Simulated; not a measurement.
# How long does CCSD(T) take for CH5NSi?

CH5NSi has 8 atoms, and is taken here as neutral and with spin multiplicity 1. A run at the CCSD(T)/def2-TZVPP level (174 basis functions) needed 18 s, on 4 threads of an Intel Xeon at 2.5 GHz. Every run below took under a minute.

Neighbour distances include: Si–N 1.71 Å, C–N 1.45 Å, Si–H 1.53 Å, N–H 1.01 Å. The geometry need not be a minimum. Single points, run with an electronic-structure code. Each run used 4 threads of an Intel Xeon at 2.5 GHz.

| Method | Basis | Energy (hartree) | Correlation energy (hartree) | HOMO–LUMO gap (eV) | Wall time | Notes |
| --- | --- | --- | --- | --- | --- | --- |
| BLYP-D4 | def2-TZVPP (174 functions) | −385.35103 | – | – | 1.9 s |  |
| PBE-D4 | def2-TZVPP (174 functions) | −385.10984 | – | – | 1.8 s |  |
| B97M-V | def2-TZVPP (174 functions) | −385.29635 | – | – | 5.5 s |  |
| r²SCAN-D4 | def2-TZVPP (174 functions) | −385.29196 | – | – | 2.8 s |  |
| B3LYP-D4 | def2-TZVPP (174 functions) | −385.41603 | – | – | 2.1 s |  |
| PBE0-D4 | def2-TZVPP (174 functions) | −385.14480 | – | 4.84 | 2.2 s |  |
| ωB97M-V | def2-TZVPP (174 functions) | −385.31236 | – | – | 5.5 s |  |
| B2PLYP | def2-TZVPP (174 functions) | −385.17669 | – | – | 4.0 s | 7 frozen orbitals |
| MP2 | def2-QZVPP (334 functions) | −384.72718 | −0.53109 | – | 15 s | 7 frozen orbitals |
| RPA@PBE | def2-TZVPP (174 functions) | −385.00256 | −0.85605 | – | 3.8 s | 7 frozen orbitals |
| CCSD(T) | def2-TZVPP (174 functions) | −384.73761 | −0.55512 | – | 18 s | 7 frozen orbitals |

With matching settings and hardware, B2PLYP/def2-TZVPP took about 2.2 times as long as PBE-D4/def2-TZVPP, RPA@PBE/def2-TZVPP about 2.1 times and CCSD(T)/def2-TZVPP about 9.9 times. No ratio to PBE-D4/def2-TZVPP is drawn for MP2/def2-QZVPP, since the runs differ in settings.

The CCSD(T)/def2-TZVPP run was launched with `dft run in.yaml --threads 4 --pin off --events-out ev --progress --plain --max-ram 9574MiB`.

Times are wall-clock times, each measured once on a host shared with other jobs, which makes it rough. The program was a development build of December 2026, and later builds may differ in speed. Unless noted, its times include a search for a lower state from other starts. The results hold for the settings shown, and need not be converged.
